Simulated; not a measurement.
# C2H5ClO2Si: results and run times by method

C2H5ClO2Si has 11 atoms, and is taken here with a charge of +1 and with spin multiplicity 2. A run at the ωB97X-V/cc-pVTZ-DK level (258 basis functions) needed 2.3 min, on 4 threads of an Arm Neoverse V2.

Neighbour distances include: C–Cl 1.78 Å, Si–O 1.65 to 1.66 Å, C–O 1.39 to 1.42 Å, C–C 1.54 Å. Single point with forces, run with an electronic-structure code. Settings: cc-pVTZ-DK (258 functions); unrestricted. ωB97X-V took 2.3 min on 4 threads of an Arm Neoverse V2. Result: energy −981.12633 hartree.

Another geometry was used too. Neighbour distances include: C–Cl 1.75 Å, Si–O 1.62 to 1.69 Å, C–O 1.40 to 1.41 Å, C–C 1.58 Å. The geometry need not be a minimum. Single point with forces, run with an electronic-structure code. Settings: def2-mTZVPP (165 functions); unrestricted; density fitting. r²SCAN0 took 41 s on 4 threads of an Arm Neoverse V2. Result: energy −978.91485 hartree.

The ωB97X-V/cc-pVTZ-DK run was launched with `dft run in.yaml --threads 4 --pin off --events-out ev --progress --plain --max-ram 10444MiB`.

Each time is the wall time of a single run on a shared host, where other jobs can slow it. The program was a development build of December 2026, and later builds may differ in speed. Unless noted, its times include a search for a lower state from other starts. Results belong to these settings; their convergence is not shown here.
